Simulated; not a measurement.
# C2H4INO: results and run times by method

C2H4INO (SMILES COC(=N)I) has 9 atoms, and is taken here as neutral and with spin multiplicity 1. A run at the CCSD(T)/def2-TZVPP level (230 basis functions) needed 2.2 min, on 4 threads of an AMD EPYC 7R13 (Zen 3). Every run below took under five minutes.

Neighbour distances include: C–I 2.10 Å, C–O 1.34 to 1.42 Å, C–N 1.25 Å, N–H 1.02 Å. Single points, run with an electronic-structure code. Settings: core potential. Each run used 4 threads of an AMD EPYC 7R13 (Zen 3).

| Method | Basis | Energy (hartree) | Correlation energy (hartree) | HOMO–LUMO gap (eV) | Dipole (D) | Wall time | Notes |
| --- | --- | --- | --- | --- | --- | --- | --- |
| LDA | def2-TZVPP (230 functions) | −504.24952 | – | 4.40 | – | 0.95 s |  |
| BLYP-D4 | def2-TZVPP (230 functions) | −506.26571 | – | 4.36 | – | 1.4 s |  |
| B97M-V | def2-TZVPP (230 functions) | −506.31556 | – | 5.06 | – | 4.9 s |  |
| r²SCAN-D4 | def2-TZVPP (230 functions) | −506.36706 | – | 4.94 | 3.50 | 3.0 s | also forces |
| HF | def2-TZVP (198 functions) | −504.08583 | – | – | – | 1.2 s |  |
| BHLYP-D4 | def2-TZVPP (230 functions) | −506.19816 | – | 8.57 | – | 2.8 s |  |
| HSE06-D4 | def2-TZVPP (230 functions) | −506.13108 | – | 5.81 | – | 2.5 s |  |
| PBE0-D4 | def2-TZVPP (230 functions) | −506.14342 | – | 6.59 | – | 2.0 s |  |
| PBE-QIDH | def2-TZVPP (230 functions) | −505.95102 | – | – | – | 4.2 s | 8 frozen orbitals |
| MP2 | def2-QZVPP (430 functions) | −505.59054 | −1.49171 | – | – | 13 s | 8 frozen orbitals |
| RPA@PBE | def2-TZVPP (230 functions) | −505.85225 | −1.82320 | – | – | 4.1 s | 8 frozen orbitals |
| CCSD(T) | def2-TZVPP (230 functions) | −505.38737 | −1.29946 | – | – | 2.2 min | 8 frozen orbitals |

At the same numerical settings on the same kind of machine, PBE-QIDH/def2-TZVPP took about 3.0 times as long as BLYP-D4/def2-TZVPP, RPA@PBE/def2-TZVPP about 2.9 times and CCSD(T)/def2-TZVPP about 94 times. No ratio to BLYP-D4/def2-TZVPP is drawn for r²SCAN-D4/def2-TZVPP or MP2/def2-QZVPP, since the runs differ in settings.

The CCSD(T)/def2-TZVPP run was launched with `dft run in.yaml --threads 4 --pin off --events-out ev --progress --plain --max-ram 10444MiB`.

Times are wall-clock times, each measured once on a shared host, where other jobs can slow it. The program was a development build of December 2026, and later builds may differ in speed. Unless noted, its times include a search for a lower state from other starts. Results belong to these settings; their convergence is not shown here.
